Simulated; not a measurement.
The cost of calculations on C2H3FSi

C2H3FSi has 7 atoms, and is taken here as neutral and with spin multiplicity 1. A run at the CCSD(T)/def2-TZVPP level (177 basis functions) took 41 s, on 2 threads of an Arm Neoverse V1.

Neighbour distances: Si–C 1.72 to 2.22 Å, C–C 1.27 Å, F–H 0.96 Å, H–H 0.75 Å. No bond of normal length joins HF, C2Si and H2, which come within 1.76 Å. Single points, run with an electronic-structure code. Settings: def2-TZVPP (177 functions). Each run used 2 threads of an Arm Neoverse V1.

Method     Energy (hartree)  Correlation energy (hartree)  HOMO–LUMO gap (eV)  Wall time  Notes
PBE-D4     −466.89993        –                             –                   1.6 s
r²SCAN-D4  −467.11838        –                             –                   3.4 s
B3LYP-D4   −467.27736        –                             –                   2.3 s
PBE0-D4    −466.92286        –                             5.11                2.1 s
ωB97M-V    −467.17050        –                             –                   7.0 s
CCSD(T)    −466.47899        −0.73550                      –                   41 s       8 frozen orbitals

With matching settings and hardware, r²SCAN-D4 took about 2.2 times as long as PBE-D4, ωB97M-V about 4.5 times and CCSD(T) about 26 times.

The CCSD(T) run was launched with:
    dft run in.yaml --threads 2 --pin off --events-out ev --progress --plain --max-ram 4352MiB

Times are wall-clock times, each measured once on a shared host, where other jobs can slow it. The times of the program are those of a development build of December 2026. Unless noted, its times include a search for a lower state from other starts. Results belong to these settings; their convergence is not shown here.
